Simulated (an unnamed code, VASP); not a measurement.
# KLiB2H8: results and run times by method

The system is a periodic cell of composition KLiB2H8. A run at the r²SCAN level (48 atoms, 4×6×2 k mesh) needed 1.9 min in the unnamed code, on 1 thread of an AMD EPYC 9R14 (Zen 4).

Cell: 48 atoms, space group Pnma, edges of 7.897, 4.405 and 14.093 Å, angles of 90°, 10.21 Å³ per atom. Single points with forces, stress, populations and field gradients, run with the unnamed code. Settings: a 4×6×2 k mesh; no spin polarisation. Hardware for each run: 1 thread of an AMD EPYC 9R14 (Zen 4).

| Method | Basis | Gap (eV) | Pressure (GPa) | Largest force (eV/Å) | Wall time |
| --- | --- | --- | --- | --- | --- |
| PBE | PAW, 420 eV | 6.14 | −0.1 | 0.122 | 64 s |
| r²SCAN | PAW, 500 eV | 6.62 | −1.2 | 0.164 | 1.9 min |

No ratio is drawn from the two times, since the runs differ in settings.

The cell is the same as above. Single point with forces, stress and field gradients, computed with VASP 6.6.1. Settings: plane waves to 720 eV with PAW (B, H, K_sv, Li_sv); a 4×6×2 k mesh; no spin polarisation. r²SCAN result: gap 6.61 eV, pressure −1.2 GPa, largest force 0.149 eV/Å.

The r²SCAN (unnamed code) run was launched with `dft run input.yaml --threads 1 --pin off --max-ram 2560MiB --backend cpu --events-out ev --progress --plain --runs-dir out`.

Times are wall-clock times, each measured once on a host shared with other jobs, which makes it rough. The times of the unnamed code are those of a development build of December 2026. Gaps are read on the k mesh, which can miss the band edges. The results hold for the settings shown, and need not be converged.
